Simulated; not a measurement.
# C2H7BO at 12 levels of theory: results, times and hardware

C2H7BO has 11 atoms, and is taken here as neutral and with spin multiplicity 1. A run at the CCSD(T)/def2-TZVPP level (222 basis functions) needed 83 s, on 4 threads of an Intel Xeon at 2.5 GHz. Every run below took under five minutes.

Neighbour distances include: C–O 1.41 Å, B–O 1.35 Å, B–C 1.56 Å, C–H 1.09 to 1.10 Å. The geometry need not be a minimum. Single points, run with an electronic-structure code. Each one ran with 4 threads of an Intel Xeon at 2.5 GHz.

| Method | Basis | Energy (hartree) | Correlation energy (hartree) | HOMO–LUMO gap (eV) | Wall time | Notes |
| --- | --- | --- | --- | --- | --- | --- |
| LDA | def2-TZVPP (222 functions) | −179.00824 | – | – | 2.7 s |  |
| PBE-D4 | def2-TZVPP (222 functions) | −180.37085 | – | – | 3.6 s |  |
| B97M-V | def2-TZVPP (222 functions) | −180.59889 | – | – | 10 s |  |
| r²SCAN-D4 | def2-TZVPP (222 functions) | −180.50178 | – | – | 6.0 s |  |
| HF | STO-3G (27 functions) | −177.15990 | – | – | 0.36 s |  |
| B3LYP-D4 | def2-TZVPP (222 functions) | −180.63358 | – | – | 4.0 s |  |
| PBE0-D4 | def2-TZVPP (222 functions) | −180.39392 | – | 8.61 | 4.8 s |  |
| ωB97M-V | def2-TZVPP (222 functions) | −180.51887 | – | – | 9.5 s |  |
| B2PLYP | def2-TZVPP (222 functions) | −180.45565 | – | – | 8.0 s | 4 frozen orbitals |
| MP2 | def2-QZVPP (438 functions) | −180.22339 | −0.74043 | – | 30 s | 4 frozen orbitals |
| RPA@PBE | def2-TZVPP (222 functions) | −180.59391 | −1.16129 | – | 8.0 s | 4 frozen orbitals |
| CCSD(T) | def2-TZVPP (222 functions) | −180.23294 | −0.75891 | – | 83 s | 4 frozen orbitals |

On like hardware and at like settings, B2PLYP/def2-TZVPP took about 2.3 times as long as PBE-D4/def2-TZVPP, RPA@PBE/def2-TZVPP about 2.2 times and CCSD(T)/def2-TZVPP about 23 times. No ratio to PBE-D4/def2-TZVPP is drawn for MP2/def2-QZVPP, since the runs differ in settings.

The CCSD(T)/def2-TZVPP run was launched with `dft run in.yaml --threads 4 --pin off --events-out ev --progress --plain --max-ram 9574MiB`.

Each time is the wall time of a single run on a host shared with other jobs, which makes it rough. The program was a development build of December 2026, and later builds may differ in speed. Unless noted, its times include a search for a lower state from other starts. Results belong to these settings; their convergence is not shown here.
